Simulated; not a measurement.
# How long does CCSD(T) take for C4H12OSi?

C4H12OSi has 18 atoms, and is taken here with a charge of +1 and with spin multiplicity 2. A run at the CCSD(T)/def2-SVP level (148 basis functions) finished in 11 s, on one NVIDIA H100 GPU and 2 threads of an AMD EPYC 7R13 (Zen 3), building on an earlier run. Every run below took under a minute.

Neighbour distances: Si–O 1.68 Å, Si–C 1.87 to 1.88 Å, C–O 1.40 Å, C–H 1.10 to 1.11 Å. Single points, computed with an electronic-structure code. Settings: unrestricted; no search from other starts.

| Method | Basis | Energy (hartree) | Correlation energy (hartree) | Wall time | Hardware | Notes |
| --- | --- | --- | --- | --- | --- | --- |
| PBE-D4 | def2-TZVP (264 functions) | −523.75084 | – | 8.5 s | 2 threads, AMD EPYC 7R13 (Zen 3) | started from an earlier run |
| PBE0-D4 | def2-TZVP (264 functions) | −523.79750 | – | 15 s | 2 threads, AMD EPYC 7R13 (Zen 3) |  |
| r²SCAN0-D4 | def2-TZVP (264 functions) | −524.00027 | – | 25 s | 2 threads, AMD EPYC 7R13 (Zen 3) | started from an earlier run |
| CCSD(T) | def2-SVP (148 functions) | −522.66754 | −0.94170 | 11 s | 1 × NVIDIA H100 + 2 threads, AMD EPYC 7R13 (Zen 3) | 10 frozen orbitals; started from an earlier run |

No ratio to PBE-D4/def2-TZVP is drawn for PBE0-D4/def2-TZVP, r²SCAN0-D4/def2-TZVP or CCSD(T)/def2-SVP, because of different hardware or settings or a start from an earlier run.

The CCSD(T)/def2-SVP run was launched with `dft run in.yaml --threads 2 --pin off --events-out ev --progress --plain --max-ram 32768MiB --backend cuda --devices 0, --max-vram 18GiB`.

Times are wall-clock times, each measured once on a shared host, where other jobs can slow it. Other jobs may have used the GPU too. The program was a development build of December 2026, and later builds may differ in speed. Results belong to these settings; their convergence is not shown here.
